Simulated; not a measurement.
# Al33P31: results and run times by method

The system is a supercell of composition Al33P31 with a charge of +1 per cell. A run at the HSE06 level (64 atoms, 1×1×1 shifted k mesh) took 19 s, on one NVIDIA GB200 GPU and 8 threads of an Arm Neoverse V2. Every run below took under a minute.

Cell: 64 atoms, edges of 10.940 Å, angles of 90°, 20.46 Å³ per atom. Single point with forces, populations and analysis of states, run with an electronic-structure code. Settings: plane waves to 420 eV with PAW; a 1×1×1 shifted k mesh; spin-polarised; symmetry off. HSE06 took 19 s on one NVIDIA GB200 GPU and 8 threads of an Arm Neoverse V2. Result: largest force 0.163 eV/Å.

At one k point in this cell, the results of HSE06 may be off.

Starting cell: 64 atoms, edges of 10.940 Å, angles of 90°, 20.46 Å³ per atom. Its atoms' positions may differ from those above. Relaxation of the atoms, computed with an electronic-structure code. Further output: populations. Settings: plane waves to 420 eV with PAW; a 1×1×1 shifted k mesh; spin-polarised; symmetry off. PBEsol took 4.4 s on one NVIDIA GB200 GPU and 8 threads of an Arm Neoverse V2. Result: gap 0.36 eV, net moment 1.00 μB.

The HSE06 run was launched with `dft run in.yaml --threads 8 --pin off --max-ram 118750MiB --runs-dir r --events-out ev --progress --plain --backend cuda --devices 0, --max-vram 170GiB`.

Times are wall-clock times, each measured once on a shared host, where other jobs can slow it. Other jobs may have used the GPU too. The program was a development build of December 2026, and later builds may differ in speed. With spin, its times can include a search for a lower state. Gaps lie between the cell's highest filled and lowest empty level on the k mesh. Some runs may not have reached the lowest state. The results hold for the settings shown, and need not be converged.
